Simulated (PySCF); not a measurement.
# How long does PBE0 take for C8H12Cl2OSe?

C8H12Cl2OSe (SMILES CC(Cl)=C(C)[Se](=O)C(C)=C(C)Cl) has 24 atoms, and is taken here as neutral and with spin multiplicity 1. An NMR calculation at the PBE0/pcSseg-1 level (302 basis functions) needed 2.1 min in PySCF, on 1 thread of an Arm Neoverse V1.

Neighbour distances include: Se–O 1.64 Å, C–Se 1.95 to 1.97 Å, C–Cl 1.75 Å, C–C 1.34 to 1.49 Å. NMR calculations, run with PySCF 2.14.0 (with in-house routines). Settings: pcSseg-1 (302 functions); density fitting. Each one ran with 1 thread of an Arm Neoverse V1.

| Method | Mean C shielding (ppm) | Mean H shielding (ppm) | HOMO–LUMO gap (eV) | Wall time | Notes |
| --- | --- | --- | --- | --- | --- |
| PBE0 | 101.0 | 29.13 | 5.90 | 2.1 min | also field gradients and fields on a grid |
| ωB97X-D | 101.0 | 29.28 | 9.44 | 2.5 min |  |

No cost ratio is given, since the runs differ in settings.

Times are wall-clock times, each measured once on a shared host, where other jobs can slow it. The results hold for the settings shown, and need not be converged.
